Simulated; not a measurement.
# C2NaOTe at 4 levels of theory: results, times and hardware

C2NaOTe has 5 atoms, and is taken here with a charge of −1 and with spin multiplicity 1. A run at the CCSD(T)/def2-SVPD level (116 basis functions) took 27 s, on 2 threads of an Arm Neoverse V1.

Neighbour distances include: Na–Te 2.94 Å, C–Te 2.12 Å, Na–O 2.50 Å, Na–C 2.32 to 2.59 Å. Single points, computed with an electronic-structure code. Settings: core potential. Hardware for each run: 2 threads of an Arm Neoverse V1.

| Method | Basis | Energy (hartree) | Correlation energy (hartree) | HOMO–LUMO gap (eV) | Wall time | Notes |
| --- | --- | --- | --- | --- | --- | --- |
| PBE0 | def2-TZVPD (208 functions) | −581.58547 | – | 1.86 | 8.7 s | also forces |
| MP2 | def2-TZVPPD (208 functions) | −580.70741 | −1.18902 | – | 12 s | 8 frozen orbitals |
| CCSD(T) | def2-SVPD (116 functions) | −579.91647 | −0.63711 | – | 27 s | 8 frozen orbitals |

No ratio to PBE0/def2-TZVPD is drawn for MP2/def2-TZVPPD or CCSD(T)/def2-SVPD, since the runs differ in settings.

Another geometry was used too. Neighbour distances include: Na–Te 2.88 Å, C–Te 2.08 Å, Na–O 2.79 Å, Na–C 2.39 to 2.66 Å. Single point, run with an electronic-structure code. Settings: def2-SVPD (116 functions); no search from other starts; core potential. r²SCAN-D4 took 2.8 s on 2 threads of an Arm Neoverse V1. Result: energy −581.60578 hartree.

The CCSD(T)/def2-SVPD run was launched with `dft run input.yaml --threads 2 --pin off --max-ram 4350MiB --events-out events.jsonl --progress --plain --runs-dir runs`.

Each time is the wall time of a single run on a shared host, where other jobs can slow it. The times of the program are those of a development build of December 2026. Unless noted, its times include a search for a lower state from other starts. The results hold for the settings shown, and need not be converged.
